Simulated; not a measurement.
# What HF and r²SCAN cost for BSnGeH2F

BSnGeH2F (SMILES [BH2][Ge]([F])=[Sn]) has 6 atoms, and is taken here as neutral and with spin multiplicity 3, which need not be its ground state. A run at the r²SCAN-D4/def2-SVP level (96 basis functions) took 16 s, on 1 thread of an AMD EPYC (Zen 3). Every run below took under a minute.

Neighbour distances: Sn–Ge 2.60 Å, Ge–F 1.85 Å, B–Ge 2.02 Å, B–H 1.16 to 1.17 Å. Single points, run with an electronic-structure code. Settings: unrestricted. Each run used 1 thread of an AMD EPYC (Zen 3).

| Method | Basis | Energy (hartree) | Wall time | Notes |
| --- | --- | --- | --- | --- |
| r²SCAN-D4 | def2-SVP (96 functions) | −2416.82179 | 16 s | no search from other starts; core potential |
| HF | STO-3G (57 functions) | −8138.53864 | 24 s |  |

No cost ratio is given, since the runs differ in settings.

The r²SCAN-D4/def2-SVP run was launched with `dft run input.yaml --threads 1 --pin off --max-ram 2610MiB --events-out events.jsonl --progress --plain --runs-dir runs`.

Each time is the wall time of a single run on a host shared with other jobs, which makes it rough. The program was a development build of December 2026, and later builds may differ in speed. Unless noted, its times include a search for a lower state from other starts. Results belong to these settings; their convergence is not shown here.
